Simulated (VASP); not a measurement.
# Th8Si7O32: results and run times by method

The system is a supercell of composition Th8Si7O32. A run at the r²SCAN level (47 atoms, 1×1×1 k mesh) finished in 16 min in VASP, with 1 MPI rank on an AMD EPYC 7R13 (Zen 3).

Cell: 47 atoms, edges of 9.515, 9.515 and 10.083 Å, angles of 58°, 58° and 64°, 13.63 Å³ per atom. Single point with forces, stress and fields on a grid, computed with VASP 6.6.1. Settings: plane waves to 520 eV with PAW (O, Si, Th); a 1×1×1 k mesh; no spin polarisation. r²SCAN took 16 min with 1 MPI rank on an AMD EPYC 7R13 (Zen 3). Result: pressure 1.6 GPa, largest force 0.453 eV/Å.

The time of r²SCAN includes a first step with PBE, which took 4.7 min.

Cell: 47 atoms, edges of 9.515, 9.515 and 10.083 Å, angles of 58°, 58° and 64°, 13.63 Å³ per atom. Its atoms' positions may differ from those above. Single point with forces, stress and fields on a grid, computed with VASP 6.6.1. Settings: plane waves to 520 eV with PAW (O, Si, Th); a 1×1×1 k mesh; no spin polarisation. PBEsol took 7.3 min with 1 MPI rank on an AMD EPYC 7R13 (Zen 3). Result: pressure 0.6 GPa, largest force 0.688 eV/Å.

The forces show that the atoms are well away from equilibrium.

Each step of the r²SCAN run was launched with `mpirun -np 1 vasp_gam > vasp.out`.

Times are wall-clock times, each measured once on a shared host, where other jobs can slow it. The 1×1×1 mesh is coarse, and a denser one would cost more. Results belong to these settings; their convergence is not shown here.
